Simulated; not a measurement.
# Timings for Cr2N: PBE, r²SCAN and more

The system is a crystal of composition Cr2N. A relaxation of cell and atoms at the r²SCAN level (9 atoms, 6×6×4 k mesh) needed 3.1 min, on 4 threads of an Intel Xeon Platinum 8259CL (Cascade Lake).

Starting cell: 9 atoms, space group P-31m, edges of 4.811, 4.811 and 4.477 Å, angles of 90°, 90° and 120°, 9.97 Å³ per atom. Relaxations of cell and atoms, run with an electronic-structure code.
- PBE (plane waves to 420 eV with PAW; 6×6×4 mesh; no spin polarisation): 28 s on 2 threads of an Arm Neoverse V1; relaxed volume 9.65 Å³/atom, no gap
- PBEsol (plane waves to 420 eV with PAW; 6×6×4 mesh; no spin polarisation): 33 s on 2 threads of an Intel Xeon Platinum 8259CL (Cascade Lake); relaxed volume 9.35 Å³/atom, no gap
- r²SCAN (plane waves to 500 eV with PAW; 6×6×4 mesh; spin-polarised; also populations): 3.1 min on 4 threads of an Intel Xeon Platinum 8259CL (Cascade Lake); relaxed volume 9.66 Å³/atom, no gap, net moment 6.69 μB
- r²SCAN (plane waves to 500 eV with PAW; 12×12×8 mesh; spin-polarised; also populations): 14 min on 2 threads of a virtual AMD Turin (Zen 5); relaxed volume 9.66 Å³/atom, no gap, net moment 6.68 μB

No ratio to PBE is drawn for r²SCAN (6×6×4 mesh) or r²SCAN (12×12×8 mesh), since the runs differ in hardware and settings.

The r²SCAN (6×6×4 mesh) run was launched with `dft run input.yaml --threads 4 --pin off --max-ram 10240MiB --backend cpu --events-out ev --progress --plain --runs-dir out`.

Each time is the wall time of a single run on a shared host, where other jobs can slow it. The times of the program are those of a development build of December 2026. With spin, its times can include a search for a lower state. Some runs may not have reached the lowest state. Results belong to these settings; their convergence is not shown here.
